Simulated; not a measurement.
# The cost of calculations on CdSiP2

The system is a crystal of composition CdSiP2. A run at the HSE06 level (4 atoms, 6×6×6 k mesh) finished in 8.1 min, on 2 threads of an Arm Neoverse N1.

Cell: 4 atoms, space group R3m, edges of 6.945 Å, angles of 32.8°, 21.89 Å³ per atom. Single points with forces and stress, run with an electronic-structure code. Settings: no spin polarisation.

| Method | Basis | k mesh | Gap (eV) | Pressure (GPa) | Largest force (eV/Å) | Wall time | Hardware | Notes |
| --- | --- | --- | --- | --- | --- | --- | --- | --- |
| PBE | PAW, 420 eV | 8×8×8 | none | 1.6 | 0.270 | 17 s | 2 threads, Arm Neoverse N1 | also bands on a path |
| r²SCAN | PAW, 500 eV | 6×6×6 | none | 0.2 | 0.072 | 7.3 s | 4 threads, Arm Neoverse N1 |  |
| HSE06 | PAW, 420 eV | 6×6×6 | none | 0.1 | 0.084 | 8.1 min | 2 threads, Arm Neoverse N1 | also bands on a path |

No ratio to PBE is drawn for r²SCAN or HSE06, since the runs differ in hardware or settings.

Starting cell: 4 atoms, space group R3m, edges of 6.986 Å, angles of 32.9°, 22.36 Å³ per atom. Relaxations of cell and atoms, computed with an electronic-structure code. Settings: an 8×8×8 k mesh; no spin polarisation. Each one ran with 2 threads of an Arm Neoverse N1.

| Method | Basis | Relaxed volume (Å³/atom) | Gap (eV) | Wall time |
| --- | --- | --- | --- | --- |
| PBEsol | PAW, 420 eV | 21.46 | none | 48 s |
| r²SCAN | PAW, 500 eV | 21.89 | none | 2.1 min |

No ratio is drawn from the two times, since the runs differ in settings.

The HSE06 run was launched with `dft run input.yaml --threads 2 --pin off --max-ram 2211MiB --backend cpu --events-out ev --progress --plain --runs-dir out`.

Times are wall-clock times, each measured once on a shared host, where other jobs can slow it. The times of the program are those of a development build of December 2026. Results belong to these settings; their convergence is not shown here.
